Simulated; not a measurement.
# What PBE and CCSD(T) cost for GeSiH5OF

GeSiH5OF (SMILES O[SiH2][GeH2][F]) has 9 atoms, and is taken here as neutral and with spin multiplicity 1. A run at the CCSD(T)/def2-TZVPP level (222 basis functions) needed 2.0 min, on 4 threads of an Arm Neoverse V1. Every run below took under five minutes.

Neighbour distances include: Ge–Si 2.40 Å, Ge–F 1.77 Å, Si–O 1.64 Å, Ge–H 1.54 Å. Single points, computed with an electronic-structure code. Each run used 4 threads of an Arm Neoverse V1.

| Method | Basis | Energy (hartree) | Correlation energy (hartree) | HOMO–LUMO gap (eV) | Dipole (D) | Wall time | Notes |
| --- | --- | --- | --- | --- | --- | --- | --- |
| PBE-D4 | def2-TZVPP (222 functions) | −2544.09354 | – | 5.01 | 1.73 | 2.0 s | also forces |
| r²SCAN-D4 | def2-TZVPP (222 functions) | −2544.62418 | – | 5.59 | 1.82 | 4.1 s | also forces |
| B3LYP-D4 | def2-TZVPP (222 functions) | −2544.81964 | – | 6.66 | 1.97 | 3.9 s | also forces |
| PBE0-D4 | def2-TZVPP (222 functions) | −2544.17775 | – | 7.08 | – | 2.6 s |  |
| ωB97X-V | def2-TZVPP (222 functions) | −2544.44154 | – | 11.39 | – | 6.5 s |  |
| B2PLYP | def2-TZVPP (222 functions) | −2544.14467 | – | – | – | 4.7 s | 16 frozen orbitals |
| MP2 | def2-QZVPP (423 functions) | −2542.93683 | −1.19140 | – | – | 17 s | 16 frozen orbitals |
| CCSD(T) | def2-TZVPP (222 functions) | −2542.61508 | −0.92980 | – | – | 2.0 min | 16 frozen orbitals |

At the same numerical settings on the same kind of machine, r²SCAN-D4/def2-TZVPP took about 2.1 times as long as PBE-D4/def2-TZVPP, and B3LYP-D4/def2-TZVPP about 2.0 times. No ratio to PBE-D4/def2-TZVPP is drawn for the other higher levels, since the runs differ in settings.

The CCSD(T)/def2-TZVPP run was launched with `dft run in.yaml --threads 4 --pin off --events-out ev --progress --plain --max-ram 10444MiB`.

Each time is the wall time of a single run on a shared host, where other jobs can slow it. The program was a development build of December 2026, and later builds may differ in speed. Unless noted, its times include a search for a lower state from other starts. Results belong to these settings; their convergence is not shown here.
